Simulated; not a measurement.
The cost of calculations on CHInOSi

CHInOSi (SMILES [CH]1=[Si]2[O][In]12) has 5 atoms, and is taken here as neutral and with spin multiplicity 3, which need not be its ground state. A run at the CCSD(T)/def2-TZVP level (155 basis functions) took 4.3 min, on 1 thread of an Intel Xeon 6975P-C (Granite Rapids). Every run below took under five minutes.

Neighbour distances include: In–Si 3.03 Å, In–O 2.26 Å, In–C 2.47 Å, Si–O 1.62 Å. Single points, computed with an electronic-structure code. Settings: unrestricted; core potential. Hardware for each run: 1 thread of an Intel Xeon 6975P-C (Granite Rapids).

Method   Basis                       Energy (hartree)  Correlation energy (hartree)  Dipole (D)  Wall time  Notes
PBE0     def2-TZVPD (185 functions)  −593.31890        –                             2.20        11 s       also forces
CCSD(T)  def2-TZVP (155 functions)   −592.25354        −0.77140                      –           4.3 min    11 frozen orbitals

No cost ratio is given, since the runs differ in settings.

Another geometry was used too. Neighbour distances include: In–Si 2.98 Å, In–O 2.32 Å, In–C 2.54 Å, Si–O 1.56 Å. Single point, run with an electronic-structure code. Settings: def2-SVP (77 functions); unrestricted; no search from other starts; core potential. r²SCAN-D4 took 2.6 s on 1 thread of an Intel Xeon 6975P-C (Granite Rapids). Result: energy −593.30430 hartree.

The CCSD(T)/def2-TZVP run was launched with:
    dft run input.yaml --threads 1 --pin off --max-ram 2610MiB --events-out events.jsonl --progress --plain --runs-dir runs

Times are wall-clock times, each measured once on a host shared with other jobs, which makes it rough. The times of the program are those of a development build of December 2026. Unless noted, its times include a search for a lower state from other starts. The results hold for the settings shown, and need not be converged.
